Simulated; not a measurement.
CH7AlOSSi at 8 levels of theory: results, times and hardware

CH7AlOSSi has 12 atoms, and is taken here as neutral and with spin multiplicity 1. A run at the CCSD(T)/def2-TZVPP level (286 basis functions) needed 4.0 min, on 4 threads of an Arm Neoverse V1. Every run below took under five minutes.

Neighbour distances include: Al–S 2.19 Å, Al–O 1.96 Å, Si–C 1.86 Å, Al–C 1.95 Å. Single points, run with an electronic-structure code. Each one ran with 4 threads of an Arm Neoverse V1.

Method     Basis                       Energy (hartree)  Correlation energy (hartree)  HOMO–LUMO gap (eV)  Dipole (D)  Wall time  Notes
PBE-D4     def2-TZVPP (286 functions)  −1047.16633       –                             4.55                3.38        3.6 s      also forces
r²SCAN-D4  def2-TZVPP (286 functions)  −1047.61943       –                             5.27                3.48        7.0 s      also forces
B3LYP-D4   def2-TZVPP (286 functions)  −1047.84389       –                             6.15                3.44        7.5 s      also forces
PBE0-D4    def2-TZVPP (286 functions)  −1047.25902       –                             6.68                –           4.6 s
ωB97X-V    def2-TZVPP (286 functions)  −1047.57886       –                             10.99               –           12 s
B2PLYP     def2-TZVPP (286 functions)  −1047.30460       –                             –                   –           8.5 s      17 frozen orbitals
MP2        def2-QZVPP (534 functions)  −1046.18775       −0.85969                      –                   –           32 s       17 frozen orbitals
CCSD(T)    def2-TZVPP (286 functions)  −1046.18706       −0.89183                      –                   –           4.0 min    17 frozen orbitals

At the same numerical settings on the same kind of machine, r²SCAN-D4/def2-TZVPP took about 1.9 times as long as PBE-D4/def2-TZVPP, and B3LYP-D4/def2-TZVPP about 2.1 times. No ratio to PBE-D4/def2-TZVPP is drawn for the other higher levels, since the runs differ in settings.

The CCSD(T)/def2-TZVPP run was launched with:
    dft run in.yaml --threads 4 --pin off --events-out ev --progress --plain --max-ram 10444MiB

Times are wall-clock times, each measured once on a host shared with other jobs, which makes it rough. The program was a development build of December 2026, and later builds may differ in speed. Unless noted, its times include a search for a lower state from other starts. Results belong to these settings; their convergence is not shown here.
